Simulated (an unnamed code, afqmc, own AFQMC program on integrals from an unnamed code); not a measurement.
# HfHSeF2 at 8 levels of theory: results, times and hardware

HfHSeF2 has 5 atoms, and is taken here as neutral and with spin multiplicity 2. A run at the AFQMC/CISD/def2-TZVP level (156 basis functions) finished in afqmc, on one NVIDIA H100 GPU and 4 threads of an AMD EPYC 7R13 (Zen 3), building on an earlier run.

Neighbour distances: Hf–Se 2.57 Å, Hf–F 1.90 to 1.91 Å, Se–H 1.48 Å. Single points, run with the unnamed code. Settings: unrestricted; core potential.

| Method | Basis | Energy (hartree) | Correlation energy (hartree) | Wall time | Hardware | Notes |
| --- | --- | --- | --- | --- | --- | --- |
| PBE | def2-TZVP (156 functions) | −2649.61096 | – | 3.6 s | 2 threads, AMD EPYC 7R13 (Zen 3) |  |
| r²SCAN | def2-TZVP (156 functions) | −2650.07251 | – | 9.0 s | 2 threads, AMD EPYC 7R13 (Zen 3) |  |
| B3LYP | def2-TZVP (156 functions) | −2650.19173 | – | 5.5 s | 2 threads, AMD EPYC 7R13 (Zen 3) |  |
| PBE0 | def2-TZVP (156 functions) | −2649.64835 | – | 6.0 s | 2 threads, AMD EPYC 7R13 (Zen 3) |  |
| ωB97M-V | def2-TZVP (156 functions) | −2649.87242 | – | 18 s | 2 threads, AMD EPYC 7R13 (Zen 3) |  |
| B2PLYP | def2-TZVP (156 functions) | −2649.44930 | – | 9.0 s | 2 threads, AMD EPYC 7R13 (Zen 3) | 20 frozen orbitals |
| CCSD(T) | def2-TZVPP (180 functions) | −2647.87714 | −0.79499 | 9.0 s | 1 × NVIDIA H100 + 2 threads, AMD EPYC 7R13 (Zen 3) | 20 frozen orbitals |
| CCSD(T) | def2-QZVPP (314 functions) | −2648.00048 | −0.86085 | 19 s | 1 × NVIDIA H100 + 2 threads, AMD EPYC 7R13 (Zen 3) | 20 frozen orbitals |

No ratio to PBE/def2-TZVP is drawn for the higher levels, because of different hardware or settings or searches for a lower state.

The geometry is the same as above. Single point, run with afqmc (an in-house AFQMC program). Settings: def2-TZVP (156 functions); unrestricted; 25 correlated electrons; integrals made beforehand; AFQMC/CISD (phaseless, with the CISD trial state; statistical error 0.48 millihartree) on one NVIDIA H100 GPU and 4 threads of an AMD EPYC 7R13 (Zen 3). Result: energy −2647.86164 hartree.

Neighbour distances at the start: Hf–Se 2.44 Å, Hf–F 1.85 Å, Se–H 1.44 Å. Geometry optimisation, run with the unnamed code. Settings: def2-SVP (97 functions); unrestricted; core potential. PBE0 took 13 s on one NVIDIA H100 GPU and 2 threads of an AMD EPYC 7R13 (Zen 3). Result: energy −2649.09845 hartree, dipole 0.60 D.

The AFQMC/CISD/def2-TZVP run was launched with `afqmc ham --method phaseless --trial cisd --walkers 400 --populations 10 --least-time 60 --time-step 0.005 --steps-per-block 50 --equilibration-blocks 40 --max-blocks 4000 --target-error 0.0003 --factor-cut 1e-05 --start spin_pure --seed 1885 --release-times 0.24,0.48,0.8,1.2 --release-step 0.04 --release-every 5 --taylor-order 6`.

Times are wall-clock times, each measured once on a shared host, where other jobs can slow it. Other jobs may have used the GPU too. The unnamed code was a development build of December 2026, and later builds may differ in speed. Unless noted, its times include a search for a lower state from other starts. Results belong to these settings; their convergence is not shown here.
